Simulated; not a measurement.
SnSiHCl at 2 levels of theory: results, times and hardware

SnSiHCl has 4 atoms, and is taken here as neutral and with spin multiplicity 1. A run at the CCSD(T)/def2-TZVPP level (148 basis functions) took 77 s, on 1 thread of an Intel Xeon at 2.5 GHz (Skylake/Cascade Lake).

Neighbour distances: Sn–Cl 2.60 Å, Sn–Si 2.56 Å, Si–Cl 2.37 Å, Si–H 1.63 Å. Single points, run with an electronic-structure code. Settings: core potential. Each one ran with 1 thread of an Intel Xeon at 2.5 GHz (Skylake/Cascade Lake).

Method   Basis                       Energy (hartree)  Correlation energy (hartree)  HOMO–LUMO gap (eV)  Dipole (D)  Wall time  Notes
PBE0     def2-TZVPD (154 functions)  −964.35787        –                             3.09                2.67        15 s       also forces
CCSD(T)  def2-TZVPP (148 functions)  −963.03764        −0.65689                      –                   –           77 s       14 frozen orbitals

No ratio is drawn from the two times, since the runs differ in settings.

The CCSD(T)/def2-TZVPP run was launched with:
    dft run input.yaml --threads 1 --pin off --max-ram 2610MiB --events-out events.jsonl --progress --plain --runs-dir runs

Times are wall-clock times, each measured once on a host shared with other jobs, which makes it rough. The program was a development build of December 2026, and later builds may differ in speed. Unless noted, its times include a search for a lower state from other starts. The results hold for the settings shown, and need not be converged.
